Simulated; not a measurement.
# The cost of calculations on C3H5NO

C3H5NO (SMILES NC=CC=O) has 10 atoms, and is taken here as neutral and with spin multiplicity 3, which need not be its ground state. A run at the B97/def2-SVP level (95 basis functions) took 15 s, on 2 threads of an Arm Neoverse V2. Every run below took under a minute.

Neighbour distances include: C–O 1.21 Å, C–N 1.35 Å, C–C 1.35 to 1.44 Å, N–H 1.00 Å. Single point, computed with an electronic-structure code. Settings: def2-SVP (95 functions); unrestricted. B97 took 15 s on 2 threads of an Arm Neoverse V2. Result: energy −246.88703 hartree.

Another geometry was used too. Neighbour distances include: C–O 1.23 Å, C–N 1.33 Å, C–C 1.36 to 1.43 Å, N–H 1.00 to 1.02 Å. Single point, run with an electronic-structure code. Settings: def2-SVP (95 functions); unrestricted; no search from other starts. r²SCAN-D4 took 6.0 s on 2 threads of an Intel Xeon at 2.5 GHz (Skylake/Cascade Lake). Result: energy −246.85868 hartree.

The B97 run was launched with `dft run in.yaml --threads 2 --pin off --events-out ev --progress --plain --max-ram 4352MiB`.

Times are wall-clock times, each measured once on a shared host, where other jobs can slow it. The program was a development build of December 2026, and later builds may differ in speed. Unless noted, its times include a search for a lower state from other starts. Results belong to these settings; their convergence is not shown here.
